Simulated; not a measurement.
# What PBE and PBE0 cost for C18H8N6S6

C18H8N6S6 (SMILES c1csc(-c2cnc(-c3cnc(-c4cnc(-c5cnc(-c6cncs6)s5)s4)s3)s2)n1) has 38 atoms, and is taken here as neutral and with spin multiplicity 1. A run at the PBE0-D4/def2-TZVP level (1014 basis functions) finished in 6.0 s, on one NVIDIA H100 GPU and 2 threads of an AMD EPYC 7R13 (Zen 3), building on an earlier run.

Neighbour distances: C–S 1.72 to 1.76 Å, C–N 1.30 to 1.36 Å, C–C 1.38 to 1.44 Å, C–H 1.09 Å. Single points, computed with an electronic-structure code. Settings: def2-TZVP (1014 functions); no search from other starts; density fitting; started from an earlier run. Each one ran with one NVIDIA H100 GPU and 2 threads of an AMD EPYC 7R13 (Zen 3).

| Method | Energy (hartree) | HOMO–LUMO gap (eV) | Dipole (D) | Wall time | Notes |
| --- | --- | --- | --- | --- | --- |
| PBE-D4 | −3406.72903 | 1.60 | – | 8.0 s |  |
| r²SCAN-D4 | −3408.18007 | 1.72 | 2.04 | 10 s | also forces |
| PBE0-D4 | −3406.90620 | 2.88 | – | 6.0 s |  |

No ratio to PBE-D4 is drawn for r²SCAN-D4 or PBE0-D4, because of different settings or a start from an earlier run.

The PBE0-D4 run was launched with `dft run in.yaml --threads 2 --pin off --events-out ev --progress --plain --max-ram 32768MiB --backend cuda --devices 0, --max-vram 18GiB`.

Each time is the wall time of a single run on a host shared with other jobs, which makes it rough. Other jobs may have used the GPU too. The program was a development build of December 2026, and later builds may differ in speed. Results belong to these settings; their convergence is not shown here.
